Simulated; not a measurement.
# How long does CCSD(T) take for C4H6BrFO2?

C4H6BrFO2 (SMILES CC(F)(Br)CC(=O)O) has 14 atoms, and is taken here as neutral and with spin multiplicity 1. A run at the CCSD(T)/def2-SVP level (160 basis functions) finished in 93 s, on 4 threads of an Arm Neoverse V1.

Neighbour distances include: C–Br 1.98 Å, C–F 1.36 Å, C–O 1.20 to 1.33 Å, C–C 1.50 to 1.52 Å. Single points, run with an electronic-structure code. Hardware for each run: 4 threads of an Arm Neoverse V1.

| Method | Basis | Energy (hartree) | Correlation energy (hartree) | Wall time | Notes |
| --- | --- | --- | --- | --- | --- |
| MP2 | def2-TZVPP (349 functions) | −2978.39354 | −1.65640 | 15 s | 16 frozen orbitals |
| CCSD(T) | def2-SVP (160 functions) | −2977.34864 | −1.40885 | 93 s | 16 frozen orbitals |

No cost ratio is given, since the runs differ in settings.

Another geometry was used too. Neighbour distances include: C–Br 2.00 Å, C–F 1.36 Å, C–O 1.20 to 1.33 Å, C–C 1.51 to 1.53 Å. Single point, run with an electronic-structure code. Settings: def2-SVP (160 functions); no search from other starts. r²SCAN-D4 took 2.7 s on 4 threads of an Arm Neoverse V1. Result: energy −2979.68119 hartree.

The CCSD(T)/def2-SVP run was launched with `dft run input.yaml --threads 4 --pin off --max-ram 7830MiB --events-out events.jsonl --progress --plain --runs-dir runs`.

Times are wall-clock times, each measured once on a shared host, where other jobs can slow it. The program was a development build of December 2026, and later builds may differ in speed. Unless noted, its times include a search for a lower state from other starts. The results hold for the settings shown, and need not be converged.
